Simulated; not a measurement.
# VO3 at 11 levels of theory: results, times and hardware

VO3 has 4 atoms, and is taken here as neutral and with spin multiplicity 2. A run at the CCSD(T)/def2-TZVPP level (157 basis functions) took 2.4 min, on 4 threads of an Arm Neoverse V2, building on an earlier run.

Neighbour distances: V–O 1.58 to 1.79 Å, O–O 1.42 Å. Single points, computed with an electronic-structure code. Settings: unrestricted; no search from other starts. Each one ran with 4 threads of an Arm Neoverse V2.

| Method | Basis | Energy (hartree) | Correlation energy (hartree) | Dipole (D) | Wall time | Notes |
| --- | --- | --- | --- | --- | --- | --- |
| BLYP-D4 | def2-TZVP (138 functions) | −1169.80593 | – | – | 1.9 s | started from an earlier run |
| PBE-D4 | def2-TZVP (138 functions) | −1169.33497 | – | – | 1.7 s | started from an earlier run |
| B97M-V | def2-TZVP (138 functions) | −1169.44514 | – | – | 6.5 s | started from an earlier run |
| r²SCAN-D4 | def2-TZVP (138 functions) | −1169.62862 | – | – | 4.6 s | started from an earlier run |
| HF | STO-3G (33 functions) | −1154.67446 | – | – | 0.20 s |  |
| B3LYP-D4 | def2-TZVP (138 functions) | −1169.75922 | – | – | 2.8 s | started from an earlier run |
| PBE0-D4 | def2-TZVP (138 functions) | −1169.28800 | – | 4.53 | 2.9 s | started from an earlier run; also forces |
| B2PLYP | def2-TZVP (138 functions) | −1169.43233 | – | – | 4.0 s | 8 frozen orbitals; started from an earlier run |
| MP2 | def2-TZVP (138 functions) | −1168.55357 | −1.12024 | – | 2.0 s | 8 frozen orbitals; started from an earlier run |
| RPA@PBE | def2-TZVP (138 functions) | −1169.04907 | −1.74083 | – | 2.9 s | 8 frozen orbitals; started from an earlier run |
| CCSD(T) | def2-TZVPP (157 functions) | −1168.71420 | −1.27490 | – | 2.4 min | 8 frozen orbitals; started from an earlier run |

No ratio to PBE-D4/def2-TZVP is drawn for the higher levels, because of different settings or a start from an earlier run. ⟨S²⟩ of the unrestricted determinant reaches 1.21, against 0.75 for a pure spin state. The T1 diagnostic reaches 0.071, so coupled cluster is less dependable here than usual.

The CCSD(T)/def2-TZVPP run was launched with `dft run in.yaml --threads 4 --pin off --events-out ev --progress --plain --max-ram 3916MiB`.

Times are wall-clock times, each measured once on a host shared with other jobs, which makes it rough. The times of the program are those of a development build of December 2026. Results belong to these settings; their convergence is not shown here.
